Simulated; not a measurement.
# What PBE and PBE0 cost for Ge20H28

Ge20H28 has 48 atoms, and is taken here as neutral and with spin multiplicity 3, which need not be its ground state. A run at the PBE0-D4/def2-TZVP level (1128 basis functions) needed 67 s, on one NVIDIA H100 GPU and 11 threads of an AMD EPYC 7R13 (Zen 3).

Neighbour distances: Ge–Ge 2.45 to 2.46 Å, Ge–H 1.55 to 1.56 Å. Single points, run with an electronic-structure code. Settings: def2-TZVP (1128 functions); unrestricted; no search from other starts; density fitting. Each one ran with one NVIDIA H100 GPU and 11 threads of an AMD EPYC 7R13 (Zen 3).

| Method | Energy (hartree) | Wall time | Notes |
| --- | --- | --- | --- |
| PBE-D4 | −41551.01191 | 18 s | started from an earlier run |
| PBE0-D4 | −41552.10013 | 67 s |  |

No ratio is drawn from the two times, since the runs differ in settings.

The PBE0-D4 run was launched with `dft run in.yaml --threads 11 --pin off --events-out ev --progress --plain --max-ram 174080MiB --backend cuda --devices 0, --max-vram 75GiB`.

Each time is the wall time of a single run on a shared host, where other jobs can slow it. The program was a development build of December 2026, and later builds may differ in speed. Results belong to these settings; their convergence is not shown here.
